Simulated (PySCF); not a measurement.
What CAM-B3LYP and PBE0 cost for C8H11

C8H11 (SMILES C1=C(C2CC2)[CH+]CC1) has 19 atoms, and is taken here with a charge of +1 and with spin multiplicity 1. A TDDFT calculation at the PBE0/def2-SVPD level (248 basis functions) took 58 s in PySCF, on 1 thread of an Arm Neoverse V1.

Neighbour distances: C–C 1.39 to 1.52 Å, C–H 1.08 to 1.10 Å. TDDFT calculation with polarisability and fields on a grid, run with PySCF 2.14.0 (with in-house routines). Settings: def2-SVPD (248 functions); density fitting. PBE0 (6 singlets and 2 triplets) took 58 s on 1 thread of an Arm Neoverse V1. Result: lowest singlet excitation 2.99 eV, HOMO–LUMO gap 3.74 eV.

Another geometry was used too. Neighbour distances: C–C 1.40 to 1.52 Å, C–H 1.09 to 1.11 Å. TDDFT calculation with polarisability, run with PySCF 2.14.0 (with in-house routines). Settings: def2-SVPD (248 functions); density fitting; continuum solvent, chloroform. CAM-B3LYP (6 singlets) took 43 s on 1 thread of an Intel Xeon 6975P-C (Granite Rapids). Result: lowest singlet excitation 3.76 eV, HOMO–LUMO gap 6.45 eV.

Each time is the wall time of a single run on a shared host, where other jobs can slow it. Results belong to these settings; their convergence is not shown here.
